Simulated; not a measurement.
# The cost of calculations on Al2H5O3Cl

Al2H5O3Cl has 11 atoms, and is taken here as neutral and with spin multiplicity 1. A geometry optimisation at the PBE0-D4/def2-SVP level (121 basis functions) finished in 27 s, on 4 threads of an Arm Neoverse V1.

Neighbour distances at the start: Al–Cl 2.18 Å, Al–O 1.68 to 2.02 Å, Al–H 1.59 Å, O–H 0.96 to 0.98 Å. Geometry optimisation, run with an electronic-structure code. Settings: def2-SVP (121 functions). PBE0-D4 took 27 s on 4 threads of an Arm Neoverse V1. Result: energy −1172.96612 hartree, dipole 0.86 D.

Neighbour distances at the start: Al–Cl 2.18 Å, Al–O 1.68 to 2.03 Å, Al–H 1.60 Å, O–H 0.95 to 0.98 Å. Geometry optimisation, run with an electronic-structure code. Settings: 6-31G* (112 functions). HF took 46 s on 2 threads of an Intel Xeon Platinum 8259CL (Cascade Lake). Result: energy −1171.10359 hartree, dipole 1.13 D.

The PBE0-D4/def2-SVP run was launched with `dft run input.yaml --threads 4 --pin off --max-ram 5120MiB --backend cpu --events-out ev --progress --plain --runs-dir out`.

Times are wall-clock times, each measured once on a host shared with other jobs, which makes it rough. The times of the program are those of a development build of December 2026. Unless noted, its times include a search for a lower state from other starts. Results belong to these settings; their convergence is not shown here.
